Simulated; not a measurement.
# How long does PBE0 take for B4As5H16?

B4As5H16 has 25 atoms, and is taken here with a charge of +2 and with spin multiplicity 2. A run at the PBE0-D4/def2-SVP level (296 basis functions) needed 2.5 min, on 4 threads of an Intel Xeon at 2.5 GHz.

Neighbour distances: B–As 2.06 to 2.07 Å, As–H 1.52 Å, B–H 1.22 Å. Single points, computed with an electronic-structure code. Settings: def2-SVP (296 functions); unrestricted; no search from other starts. Hardware for each run: 4 threads of an Intel Xeon at 2.5 GHz.

| Method | Energy (hartree) | Wall time | Notes |
| --- | --- | --- | --- |
| PBE-D4 | −11284.45722 | 83 s | started from an earlier run |
| PBE0-D4 | −11284.82080 | 2.5 min |  |

No cost ratio is given, since the runs differ in settings.

The PBE0-D4 run was launched with `dft run in.yaml --threads 4 --pin off --events-out ev --progress --plain --max-ram 6963MiB`.

Times are wall-clock times, each measured once on a host shared with other jobs, which makes it rough. The program was a development build of December 2026, and later builds may differ in speed. Results belong to these settings; their convergence is not shown here.
